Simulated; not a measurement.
# C4H10BPS at 3 levels of theory: results, times and hardware

C4H10BPS (SMILES C=C(C)[S+]1C[BH-]1P) has 17 atoms, and is taken here as neutral and with spin multiplicity 1. A run at the CCSD(T)/def2-SVP level (156 basis functions) finished in 38 s, on 4 threads of an Arm Neoverse V1. Every run below took under a minute.

Neighbour distances include: C–S 1.78 to 1.84 Å, B–S 2.13 Å, B–P 1.92 Å, C–C 1.34 to 1.50 Å. Single points, run with an electronic-structure code. Hardware for each run: 4 threads of an Arm Neoverse V1.
- MP2 (def2-TZVPP, 379 functions; 15 frozen orbitals): 14 s; energy −921.41649 hartree, correlation energy −1.12337 hartree
- CCSD(T) (def2-SVP, 156 functions; 15 frozen orbitals): 38 s; energy −920.86531 hartree, correlation energy −1.02714 hartree

No cost ratio is given, since the runs differ in settings.

Another geometry was used too. Neighbour distances include: C–S 1.80 to 1.83 Å, B–S 2.06 Å, B–P 1.92 Å, C–C 1.32 to 1.49 Å. Single point, computed with an electronic-structure code. Settings: def2-SVP (156 functions); no search from other starts. r²SCAN-D4 took 2.6 s on 4 threads of an Arm Neoverse V1. Result: energy −922.27405 hartree.

The CCSD(T)/def2-SVP run was launched with `dft run input.yaml --threads 4 --pin off --max-ram 7830MiB --events-out events.jsonl --progress --plain --runs-dir runs`.

Each time is the wall time of a single run on a host shared with other jobs, which makes it rough. The times of the program are those of a development build of December 2026. Unless noted, its times include a search for a lower state from other starts. Results belong to these settings; their convergence is not shown here.
